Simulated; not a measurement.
# What PBE and r²SCAN cost for Ge3Br4

The system is a crystal of composition Ge3Br4. A run at the r²SCAN level (7 atoms, 12×12×2 k mesh) finished in 85 s, on 1 thread of an Intel Xeon at 2.5 GHz (Skylake/Cascade Lake). Every run below took under five minutes.

Cell: 7 atoms, space group P-3m1, edges of 4.176, 4.176 and 16.083 Å, angles of 90°, 90° and 120°, 34.69 Å³ per atom. Single points with forces and stress, computed with an electronic-structure code. Settings: no spin polarisation. Hardware for each run: 1 thread of an Intel Xeon at 2.5 GHz (Skylake/Cascade Lake).

| Method | Basis | k mesh | Gap (eV) | Pressure (GPa) | Largest force (eV/Å) | Wall time |
| --- | --- | --- | --- | --- | --- | --- |
| PBE | PAW, 420 eV | 6×6×2 | none | 0.1 | 0.039 | 18 s |
| r²SCAN | PAW, 500 eV | 12×12×2 | 0.16 | −1.3 | 0.275 | 85 s |

No ratio is drawn from the two times, since the runs differ in settings.

The r²SCAN run was launched with `dft run input.yaml --threads 1 --pin off --max-ram 2560MiB --backend cpu --events-out ev --progress --plain --runs-dir out`.

Times are wall-clock times, each measured once on a host shared with other jobs, which makes it rough. The program was a development build of December 2026, and later builds may differ in speed. Gaps are read on the k mesh, which can miss the band edges. The results hold for the settings shown, and need not be converged.
